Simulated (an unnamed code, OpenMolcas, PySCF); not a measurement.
# C5H9N: results and run times by method

C5H9N (SMILES CC(C)(C)C#N) has 15 atoms, and is taken here as neutral and with spin multiplicity 1. A run at the CCSD(T)/def2-TZVPP level (312 basis functions) took 21 s in the unnamed code, on one NVIDIA H100 GPU and 2 threads of an AMD EPYC 7R13 (Zen 3).

Neighbour distances: C–N 1.15 Å, C–C 1.47 to 1.53 Å, C–H 1.09 Å. Single points, computed with the unnamed code. Each run used one NVIDIA H100 GPU and 2 threads of an AMD EPYC 7R13 (Zen 3).

| Method | Basis | Energy (hartree) | Correlation energy (hartree) | HOMO–LUMO gap (eV) | Dipole (D) | Wall time | Notes |
| --- | --- | --- | --- | --- | --- | --- | --- |
| LDA | def2-TZVPP (312 functions) | −248.48819 | – | 7.74 | – | 11 s |  |
| BLYP-D4 | def2-TZVPP (312 functions) | −250.69394 | – | 7.61 | – | 11 s |  |
| B97M-V | def2-TZVPP (312 functions) | −250.78854 | – | 8.14 | – | 11 s |  |
| r²SCAN-D4 | def2-TZVPP (312 functions) | −250.63760 | – | 8.37 | 4.15 | 10 s | also forces |
| HSE06-D4 | def2-TZVPP (312 functions) | −250.47404 | – | 9.09 | – | 19 s |  |
| LC-ωPBE | def2-TZVPP (312 functions) | −250.62382 | – | 14.77 | – | 12 s |  |
| PBE0-D4 | def2-TZVPP (312 functions) | −250.48980 | – | 9.86 | – | 6.5 s |  |
| B2PLYP | def2-TZVPP (312 functions) | −250.56691 | – | – | – | 30 s | 6 frozen orbitals |
| MP2 | def2-QZVPP (612 functions) | −250.24163 | −1.10518 | – | – | 21 s | 6 frozen orbitals |
| RPA@PBE | def2-TZVPP (312 functions) | −250.76700 | −1.69665 | – | – | 14 s | 6 frozen orbitals |
| CCSD(T) | def2-TZVPP (312 functions) | −250.25624 | −1.13077 | – | – | 21 s | 6 frozen orbitals |

No ratio to LDA/def2-TZVPP is drawn for the higher levels, because of different settings or a GPU on a shared host.

Another geometry was used too. Neighbour distances: C–N 1.15 Å, C–C 1.47 to 1.54 Å, C–H 1.09 Å. Single points, run with PySCF 2.14.0. Settings: density fitting. Each run used 4 threads of an Intel Xeon 6975P-C (Granite Rapids).

| Method | Basis | Energy (hartree) | Correlation energy (hartree) | HOMO–LUMO gap (eV) | Dipole (D) | Notes |
| --- | --- | --- | --- | --- | --- | --- |
| PBE-D4 | def2-TZVPP (312 functions) | −250.46032 | – | 7.74 | 4.05 |  |
| r²SCAN-D4 | def2-TZVPP (312 functions) | −250.63773 | – | 8.35 | 4.16 |  |
| ωB97M-V | def2-TZVPP (312 functions) | −250.67160 | – | 13.58 | 4.11 |  |
| B2PLYP | def2-TZVPP (312 functions) | −250.56696 | – | – | – | 6 frozen orbitals |
| MP2 | cc-pVTZ (306 functions) | −250.15987 | −1.04200 | – | – | 6 frozen orbitals |
| CCSD(T) | cc-pVDZ (129 functions) | −249.99749 | −0.94634 | – | – | 6 frozen orbitals |

Another geometry was used too. Neighbour distances: C–N 1.15 Å, C–C 1.47 to 1.53 Å, C–H 1.09 Å. No bond of normal length joins C5H8N and H, which come within 2.40 Å. The geometry need not be a minimum. Single points, run with OpenMolcas 26.06. Settings: 6-31G* (102 functions). Hardware for each run: 1 thread of an Arm Neoverse V1.

| Method | Energy (hartree) | Correlation energy (hartree) | HOMO–LUMO gap (eV) | Dipole (D) | Notes |
| --- | --- | --- | --- | --- | --- |
| PBE | −250.17712 | – | 2.45 | 4.39 |  |
| r²SCAN | −250.35153 | – | 2.68 | 4.57 |  |
| HF | −248.81835 | – | 9.59 | 5.14 |  |
| B3LYP | −250.51361 | – | 3.82 | 4.53 |  |
| B2PLYP | −250.21351 | – | – | – | 6 frozen orbitals |
| MP2 | −249.64692 | −0.82857 | – | – | 6 frozen orbitals |
| CCSD(T) | −249.76131 | −0.94296 | – | – | 6 frozen orbitals; Cholesky decomposition |

The CCSD(T)/def2-TZVPP run was launched with `dft run in.yaml --threads 2 --pin off --events-out ev --progress --plain --max-ram 32768MiB --backend cuda --devices 0, --max-vram 18GiB`.

Times are wall-clock times, each measured once on a host shared with other jobs, which makes it rough. Other jobs may have used the GPU too. The times of the unnamed code are those of a development build of December 2026. Unless noted, its times include a search for a lower state from other starts. Results belong to these settings; their convergence is not shown here.
